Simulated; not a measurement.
# What HF and r²SCAN cost for SnGeNH5F

SnGeNH5F has 9 atoms, and is taken here with a charge of +1 and with spin multiplicity 1. A run at the r²SCAN-D4/def2-SVP level (111 basis functions) took 1.4 s, on 2 threads of an Intel Xeon Platinum 8375C (Ice Lake). Every run below took under ten seconds.

Neighbour distances include: Sn–N 2.45 Å, Ge–F 1.84 Å, Sn–H 1.91 Å, Ge–H 1.80 Å. No bond of normal length joins GeHF and SnNH4, which come within 2.92 Å. Single points, computed with an electronic-structure code. Each one ran with 2 threads of an Intel Xeon Platinum 8375C (Ice Lake).

| Method | Basis | Energy (hartree) | HOMO–LUMO gap (eV) | Wall time | Notes |
| --- | --- | --- | --- | --- | --- |
| r²SCAN-D4 | def2-SVP (111 functions) | −2448.26911 | 1.86 | 1.4 s | no search from other starts; core potential |
| HF | STO-3G (60 functions) | −8169.47247 | – | 0.62 s |  |

No cost ratio is given, since the runs differ in settings.

The r²SCAN-D4/def2-SVP run was launched with `dft run input.yaml --threads 2 --pin off --max-ram 4350MiB --events-out events.jsonl --progress --plain --runs-dir runs`.

Times are wall-clock times, each measured once on a shared host, where other jobs can slow it. The program was a development build of December 2026, and later builds may differ in speed. Unless noted, its times include a search for a lower state from other starts. Results belong to these settings; their convergence is not shown here.
